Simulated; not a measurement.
Mg3ZnO4 at 5 levels of theory: results, times and hardware

The system is a crystal of composition Mg3ZnO4. A run at the HSE06 level (8 atoms, 4×4×6 k mesh) finished in 76 s, on 4 threads of an Arm Neoverse V1. Every run below took under five minutes.

Cell: 8 atoms, space group Cmmm, edges of 5.168, 5.168 and 2.987 Å, angles of 90°, 90° and 109.5°, 9.40 Å³ per atom. Single points with forces, stress and bands on a path, computed with an electronic-structure code. Settings: no spin polarisation. Hardware for each run: 4 threads of an Arm Neoverse V1.

Method  Basis        k mesh  Gap (eV)  Pressure (GPa)  Largest force (eV/Å)  Wall time
PBE     PAW, 420 eV  6×6×8   3.45      6.2             0.105                 4.9 s
r²SCAN  PAW, 500 eV  6×6×8   4.21      0.0             0.000                 8.1 s
HSE06   PAW, 420 eV  4×4×6   5.29      −0.1            0.006                 76 s
PBE0    PAW, 420 eV  4×4×6   6.02      0.0             0.010                 78 s

No ratio to PBE is drawn for r²SCAN, HSE06 or PBE0, since the runs differ in settings.

Starting cell: 8 atoms, space group Cmmm, edges of 5.232, 5.232 and 3.025 Å, angles of 90°, 90° and 109.5°, 9.76 Å³ per atom. Relaxations of cell and atoms, run with an electronic-structure code. Settings: a 6×6×8 k mesh; no spin polarisation. Hardware for each run: 4 threads of an Intel Xeon at 2.5 GHz (Skylake/Cascade Lake).

Method  Basis        Relaxed volume (Å³/atom)  Gap (eV)  Wall time  Notes
PBEsol  PAW, 420 eV  9.44                      3.33      38 s
r²SCAN  PAW, 500 eV  9.40                      4.21      60 s       also fields on a grid

No cost ratio is given, since the runs differ in settings.

The HSE06 run was launched with:
    dft run input.yaml --threads 4 --pin off --max-ram 5529MiB --backend cpu --events-out ev --progress --plain --runs-dir out

Each time is the wall time of a single run on a host shared with other jobs, which makes it rough. The times of the program are those of a development build of December 2026. Gaps are read on the k mesh, which can miss the band edges. The results hold for the settings shown, and need not be converged.
